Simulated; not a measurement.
# C6HO4Rh: results and run times by method

C6HO4Rh has 12 atoms, and is taken here with a charge of +1 and with spin multiplicity 2. A run at the PBE0-D4/def2-TZVP level (356 basis functions) took 4.8 min, on 4 threads of an Arm Neoverse N1.

Neighbour distances: Rh–C 1.93 to 2.02 Å, C–O 1.14 Å, C–C 1.22 Å, C–H 1.07 Å. Single points, run with an electronic-structure code. Settings: def2-TZVP (356 functions); unrestricted; no search from other starts; core potential. Each one ran with 4 threads of an Arm Neoverse N1.
- PBE-D4 (started from an earlier run): 68 s; energy −640.09154 hartree
- r²SCAN-D4 (started from an earlier run): 2.8 min; energy −640.39836 hartree
- PBE0-D4: 4.8 min; energy −639.99844 hartree

No ratio to PBE-D4 is drawn for r²SCAN-D4 or PBE0-D4, because of different settings or a start from an earlier run.

The PBE0-D4 run was launched with `dft run in.yaml --threads 4 --pin off --events-out ev --progress --plain --max-ram 8704MiB`.

Times are wall-clock times, each measured once on a shared host, where other jobs can slow it. The times of the program are those of a development build of December 2026. The results hold for the settings shown, and need not be converged.
